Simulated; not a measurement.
# C4H10Al at 2 levels of theory: results, times and hardware

C4H10Al (SMILES CC(C)[CH2][AlH+]) has 15 atoms, and is taken here with a charge of +1 and with spin multiplicity 1. A run at the r²SCAN-D4/def2-SVP level (124 basis functions) took 2.2 s, on 2 threads of an Arm Neoverse V2.

Neighbour distances: Al–C 1.97 Å, C–C 1.52 to 1.55 Å, Al–H 1.53 Å, C–H 1.09 to 1.12 Å. Single points, run with an electronic-structure code. Each one ran with 2 threads of an Arm Neoverse V2.
- r²SCAN-D4 (def2-SVP, 124 functions; no search from other starts): 2.2 s; energy −400.26822 hartree
- HF (STO-3G, 39 functions): 0.16 s; energy −394.31540 hartree

No ratio is drawn from the two times, since the runs differ in settings.

The r²SCAN-D4/def2-SVP run was launched with `dft run input.yaml --threads 2 --pin off --max-ram 4350MiB --events-out events.jsonl --progress --plain --runs-dir runs`.

Each time is the wall time of a single run on a host shared with other jobs, which makes it rough. The times of the program are those of a development build of December 2026. Unless noted, its times include a search for a lower state from other starts. Results belong to these settings; their convergence is not shown here.
